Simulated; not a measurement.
# InH3O2Cl2 at 2 levels of theory: results, times and hardware

InH3O2Cl2 has 8 atoms, and is taken here as neutral and with spin multiplicity 1. A geometry optimisation at the PBE0-D4/def2-SVP level (105 basis functions) finished in 94 s, on 2 threads of an Arm Neoverse V2. Every run below took under five minutes.

Neighbour distances at the start: In–Cl 2.31 Å, In–O 1.98 to 1.99 Å, Cl–H 1.34 Å, O–H 0.97 Å. No bond of normal length joins InH2O2Cl and HCl, which come within 2.20 Å. Geometry optimisation, run with an electronic-structure code. Settings: def2-SVP (105 functions); core potential. CAM-B3LYP-D4 took 38 s on 4 threads of an AMD EPYC 9R45 (Zen 5). Result: energy −1262.47316 hartree, dipole 3.22 D.

Neighbour distances at the start: In–Cl 2.32 Å, In–O 1.99 to 2.00 Å, Cl–H 1.33 Å, O–H 0.96 to 0.97 Å. No bond of normal length joins InH2O2Cl and HCl, which come within 2.20 Å. Geometry optimisation, computed with an electronic-structure code. Settings: def2-SVP (105 functions); core potential. PBE0-D4 took 94 s on 2 threads of an Arm Neoverse V2. Result: energy −1262.05798 hartree, dipole 3.48 D.

The PBE0-D4 run was launched with `dft run input.yaml --threads 2 --pin off --max-ram 3072MiB --backend cpu --events-out ev --progress --plain --runs-dir out`.

Times are wall-clock times, each measured once on a host shared with other jobs, which makes it rough. The times of the program are those of a development build of December 2026. Unless noted, its times include a search for a lower state from other starts. Results belong to these settings; their convergence is not shown here.
